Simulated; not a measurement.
# SnSiH4Cl2: results and run times by method

SnSiH4Cl2 (SMILES [SiH3][SnH]([Cl])[Cl]) has 8 atoms, and is taken here as neutral and with spin multiplicity 1. A run at the CCSD(T)/def2-TZVPP level (232 basis functions) took 2.0 min, on 4 threads of an Arm Neoverse V2. Every run below took under five minutes.

Neighbour distances: Sn–Cl 2.33 Å, Sn–Si 2.56 Å, Sn–H 1.70 Å, Si–H 1.48 Å. Single points, computed with an electronic-structure code. Settings: core potential. Hardware for each run: 4 threads of an Arm Neoverse V2.

| Method | Basis | Energy (hartree) | Correlation energy (hartree) | HOMO–LUMO gap (eV) | Dipole (D) | Wall time | Notes |
| --- | --- | --- | --- | --- | --- | --- | --- |
| LDA | def2-TZVPP (232 functions) | −1422.21548 | – | 4.62 | – | 1.1 s |  |
| BLYP-D4 | def2-TZVPP (232 functions) | −1426.66815 | – | 4.70 | – | 1.9 s |  |
| B97M-V | def2-TZVPP (232 functions) | −1426.41698 | – | 5.47 | – | 8.5 s |  |
| r²SCAN-D4 | def2-TZVPP (232 functions) | −1426.71973 | – | 5.34 | 3.46 | 4.7 s | also forces |
| CAM-B3LYP-D4 | def2-TZVPP (232 functions) | −1426.74633 | – | 9.09 | – | 3.7 s |  |
| HSE06-D4 | def2-TZVPP (232 functions) | −1426.28626 | – | 6.10 | – | 3.5 s |  |
| PBE0-D4 | def2-TZVPP (232 functions) | −1426.31061 | – | 6.86 | – | 3.1 s |  |
| B2PLYP | def2-TZVPP (232 functions) | −1426.12940 | – | – | – | 5.5 s | 19 frozen orbitals |
| MP2 | def2-QZVPP (412 functions) | −1424.87078 | −1.08737 | – | – | 14 s | 19 frozen orbitals |
| RPA@PBE | def2-TZVPP (232 functions) | −1425.02324 | −1.34123 | – | – | 4.7 s | 19 frozen orbitals |
| CCSD(T) | def2-TZVPP (232 functions) | −1424.65409 | −0.90778 | – | – | 2.0 min | 19 frozen orbitals |

On like hardware and at like settings, B2PLYP/def2-TZVPP took about 5.0 times as long as LDA/def2-TZVPP, RPA@PBE/def2-TZVPP about 4.2 times and CCSD(T)/def2-TZVPP about 110 times. No ratio to LDA/def2-TZVPP is drawn for r²SCAN-D4/def2-TZVPP or MP2/def2-QZVPP, since the runs differ in settings.

The CCSD(T)/def2-TZVPP run was launched with `dft run in.yaml --threads 4 --pin off --events-out ev --progress --plain --max-ram 10444MiB`.

Times are wall-clock times, each measured once on a shared host, where other jobs can slow it. The times of the program are those of a development build of December 2026. Unless noted, its times include a search for a lower state from other starts. Results belong to these settings; their convergence is not shown here.
